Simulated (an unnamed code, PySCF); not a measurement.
# C2H8N2Si2 at 5 levels of theory: results, times and hardware

C2H8N2Si2 has 14 atoms, and is taken here as neutral and with spin multiplicity 1. A run at the MP2/def2-TZVPP level (320 basis functions) finished in 7.2 s in the unnamed code, on 4 threads of an Arm Neoverse V1.

Neighbour distances include: Si–Si 2.56 Å, Si–N 1.74 to 1.77 Å, C–N 1.38 Å, C–C 1.34 Å. NMR calculations, computed with PySCF 2.14.0 (with in-house routines). Settings: density fitting. Each run used 1 thread of an Arm Neoverse V1.
- KT2 (pcSseg-2, 342 functions): mean C shielding 70.1 ppm, mean H shielding 26.36 ppm, HOMO–LUMO gap 3.37 eV
- PBE0 (pcSseg-1, 156 functions; continuum solvent, dimethylsulfoxide): mean C shielding 66.1 ppm, mean H shielding 26.51 ppm, HOMO–LUMO gap 5.92 eV

Neighbour distances include: Si–Si 2.56 Å, Si–N 1.74 to 1.77 Å, C–N 1.38 Å, C–C 1.34 Å. Single points, run with the unnamed code. Each run used 4 threads of an Arm Neoverse V1.
- MP2 (def2-TZVPP, 320 functions; 14 frozen orbitals): 7.2 s; energy −768.29814 hartree, correlation energy −0.97252 hartree
- CCSD(T) (def2-SVP, 132 functions; 14 frozen orbitals): 14 s; energy −767.76608 hartree, correlation energy −0.87261 hartree

No cost ratio is given, since the runs differ in settings.

Another geometry was used too. Neighbour distances include: Si–Si 2.62 Å, Si–N 1.74 to 1.76 Å, C–N 1.37 Å, C–C 1.33 Å. Single point, run with the unnamed code. Settings: def2-SVP (132 functions); no search from other starts. r²SCAN-D4 took 1.9 s on 4 threads of an Arm Neoverse V1. Result: energy −769.07348 hartree.

The MP2/def2-TZVPP run was launched with `dft run input.yaml --threads 4 --pin off --max-ram 7830MiB --events-out events.jsonl --progress --plain --runs-dir runs`.

Times are wall-clock times, each measured once on a shared host, where other jobs can slow it. The unnamed code was a development build of December 2026, and later builds may differ in speed. Unless noted, its times include a search for a lower state from other starts. Results belong to these settings; their convergence is not shown here.
